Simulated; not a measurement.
The cost of calculations on PdAg2

PdAg2 has 3 atoms, and is taken here as neutral and with spin multiplicity 1. A run at the PBE0-D4/def2-TZVPD level (120 basis functions) needed 6.5 s, on 4 threads of an Arm Neoverse V1. Every run below took under ten seconds.

Neighbour distances: Pd–Ag 2.63 to 2.64 Å. Single points, run with an electronic-structure code. Settings: def2-TZVPD (120 functions); core potential. Hardware for each run: 4 threads of an Arm Neoverse V1.

Method     Energy (hartree)  HOMO–LUMO gap (eV)  Wall time  Notes
PBE-D4     −421.92403        –                   1.2 s      no search from other starts; started from an earlier run
r²SCAN-D4  −422.00109        –                   2.7 s      no search from other starts; started from an earlier run
PBE0-D4    −421.83338        0.83                6.5 s

No ratio to PBE-D4 is drawn for r²SCAN-D4 or PBE0-D4, because of different settings or a start from an earlier run.

The PBE0-D4 run was launched with:
    dft run in.yaml --threads 4 --pin off --events-out ev --progress --plain --max-ram 3916MiB

Times are wall-clock times, each measured once on a shared host, where other jobs can slow it. The program was a development build of December 2026, and later builds may differ in speed. Unless noted, its times include a search for a lower state from other starts. Results belong to these settings; their convergence is not shown here.
